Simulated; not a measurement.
# The cost of calculations on CH3BrSi2

CH3BrSi2 (SMILES Br[Si]1=[SiH]C1) has 7 atoms, and is taken here as neutral and with spin multiplicity 1. A run at the r²SCAN-D4/def2-SVP level (97 basis functions) needed 5.7 s, on 1 thread of an AMD EPYC (Zen 3). Every run below took under ten seconds.

Neighbour distances include: Si–Br 2.38 Å, Si–Si 2.32 Å, Si–C 1.90 to 1.98 Å, Si–H 1.48 Å. Single points, computed with an electronic-structure code. Each one ran with 1 thread of an AMD EPYC (Zen 3).
- r²SCAN-D4 (def2-SVP, 97 functions; no search from other starts): 5.7 s; energy −3192.37633 hartree, HOMO–LUMO gap 1.11 eV
- HF (STO-3G, 44 functions): 0.87 s; energy −3154.93485 hartree

No cost ratio is given, since the runs differ in settings.

The r²SCAN-D4/def2-SVP run was launched with `dft run input.yaml --threads 1 --pin off --max-ram 2610MiB --events-out events.jsonl --progress --plain --runs-dir runs`.

Times are wall-clock times, each measured once on a host shared with other jobs, which makes it rough. The times of the program are those of a development build of December 2026. Unless noted, its times include a search for a lower state from other starts. Results belong to these settings; their convergence is not shown here.
